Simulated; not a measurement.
How long does r²SCAN take for CHMg2Te?

CHMg2Te (SMILES [C]1=[Te+][MgH-][Mg]1) has 5 atoms, and is taken here as neutral and with spin multiplicity 2. A run at the r²SCAN-D4/def2-SVP level (81 basis functions) finished in 6.3 s, on 1 thread of an Intel Xeon 6975P-C (Granite Rapids).

Neighbour distances include: Mg–Te 2.81 Å, C–Te 1.97 Å, Mg–Mg 2.56 Å, Mg–C 2.28 Å. Single points, computed with an electronic-structure code. Settings: unrestricted. Hardware for each run: 1 thread of an Intel Xeon 6975P-C (Granite Rapids).

Method     Basis                    Energy (hartree)  Wall time  Notes
r²SCAN-D4  def2-SVP (81 functions)  −706.60224        6.3 s      no search from other starts; core potential
HF         STO-3G (51 functions)    −6979.16263       6.9 s

No ratio is drawn from the two times, since the runs differ in settings.

The r²SCAN-D4/def2-SVP run was launched with:
    dft run input.yaml --threads 1 --pin off --max-ram 2610MiB --events-out events.jsonl --progress --plain --runs-dir runs

Times are wall-clock times, each measured once on a host shared with other jobs, which makes it rough. The program was a development build of December 2026, and later builds may differ in speed. Unless noted, its times include a search for a lower state from other starts. Results belong to these settings; their convergence is not shown here.
